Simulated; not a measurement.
Timings for C5H6BNO: r²SCAN, CCSD(T) and more

C5H6BNO (SMILES Bn1ccc(C=O)c1) has 14 atoms, and is taken here as neutral and with spin multiplicity 1. A run at the CCSD(T)/def2-SVP level (142 basis functions) finished in 20 s, on 2 threads of an Intel Xeon 6975P-C (Granite Rapids).

Neighbour distances include: C–O 1.22 Å, C–N 1.39 to 1.41 Å, C–C 1.37 to 1.47 Å, B–N 1.43 Å. Single points, run with an electronic-structure code. Each run used 2 threads of an Intel Xeon 6975P-C (Granite Rapids).

Method   Basis                       Energy (hartree)  Correlation energy (hartree)  Wall time  Notes
MP2      def2-TZVPP (332 functions)  −348.27333        −1.31239                      11 s       8 frozen orbitals
CCSD(T)  def2-SVP (142 functions)    −347.73562        −1.16402                      20 s       8 frozen orbitals

No cost ratio is given, since the runs differ in settings.

Another geometry was used too. Neighbour distances include: C–O 1.21 Å, C–N 1.37 to 1.39 Å, C–C 1.35 to 1.45 Å, B–N 1.41 Å. Single point, run with an electronic-structure code. Settings: def2-SVP (142 functions); no search from other starts. r²SCAN-D4 took 2.2 s on 2 threads of an Intel Xeon 6975P-C (Granite Rapids). Result: energy −348.51049 hartree, HOMO–LUMO gap 3.27 eV.

The CCSD(T)/def2-SVP run was launched with:
    dft run input.yaml --threads 2 --pin off --max-ram 5220MiB --events-out events.jsonl --progress --plain --runs-dir runs

Times are wall-clock times, each measured once on a shared host, where other jobs can slow it. The times of the program are those of a development build of December 2026. Unless noted, its times include a search for a lower state from other starts. Results belong to these settings; their convergence is not shown here.
